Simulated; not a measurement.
# The cost of calculations on CH6ClSi2

CH6ClSi2 (SMILES C[Si][SiH2].Cl) has 10 atoms, and is taken here as neutral and with spin multiplicity 2. A run at the r²SCAN-D4/def2-SVP level (98 basis functions) needed 2.7 s, on 2 threads of an Intel Xeon 6975P-C (Granite Rapids). Every run below took under ten seconds.

Neighbour distances include: Si–Si 2.21 Å, Si–C 1.95 Å, Cl–H 1.28 Å, Si–H 1.48 Å. No bond of normal length joins CH5Si2 and HCl, which come within 2.05 Å. Single points, run with an electronic-structure code. Settings: unrestricted. Each one ran with 2 threads of an Intel Xeon 6975P-C (Granite Rapids).

| Method | Basis | Energy (hartree) | Wall time | Notes |
| --- | --- | --- | --- | --- |
| r²SCAN-D4 | def2-SVP (98 functions) | −1080.33407 | 2.7 s | no search from other starts |
| HF | STO-3G (38 functions) | −1066.53328 | 0.48 s |  |

No cost ratio is given, since the runs differ in settings.

The r²SCAN-D4/def2-SVP run was launched with `dft run input.yaml --threads 2 --pin off --max-ram 4350MiB --events-out events.jsonl --progress --plain --runs-dir runs`.

Each time is the wall time of a single run on a shared host, where other jobs can slow it. The program was a development build of December 2026, and later builds may differ in speed. Unless noted, its times include a search for a lower state from other starts. The results hold for the settings shown, and need not be converged.
